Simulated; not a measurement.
# Sc2Pt: results and run times by method

The system is a crystal of composition Sc2Pt. A relaxation of cell and atoms at the r²SCAN level (12 atoms, 5×7×4 k mesh) finished in 98 s, on 4 threads of an AMD EPYC 9R14 (Zen 4).

Starting cell: 12 atoms, space group Pnma, edges of 6.592, 4.491 and 8.206 Å, angles of 90°, 20.24 Å³ per atom. Relaxations of cell and atoms, computed with an electronic-structure code. Settings: no spin polarisation.
- PBE (plane waves to 420 eV with PAW; 6×8×6 mesh; also fields on a grid): 12 min on 1 thread of an Arm Neoverse V1; relaxed volume 20.57 Å³/atom, no gap
- r²SCAN (plane waves to 500 eV with PAW (an earlier set); 5×7×4 mesh): 98 s on 4 threads of an AMD EPYC 9R14 (Zen 4); relaxed volume 20.39 Å³/atom, no gap

No ratio is drawn from the two times, since the runs differ in hardware and settings.

The r²SCAN run was launched with `dft run input.yaml --threads 4 --pin off --max-ram 10240MiB --backend cpu --events-out ev --progress --plain --runs-dir out`.

Times are wall-clock times, each measured once on a host shared with other jobs, which makes it rough. The program was a development build of December 2026, and later builds may differ in speed. Results belong to these settings; their convergence is not shown here.
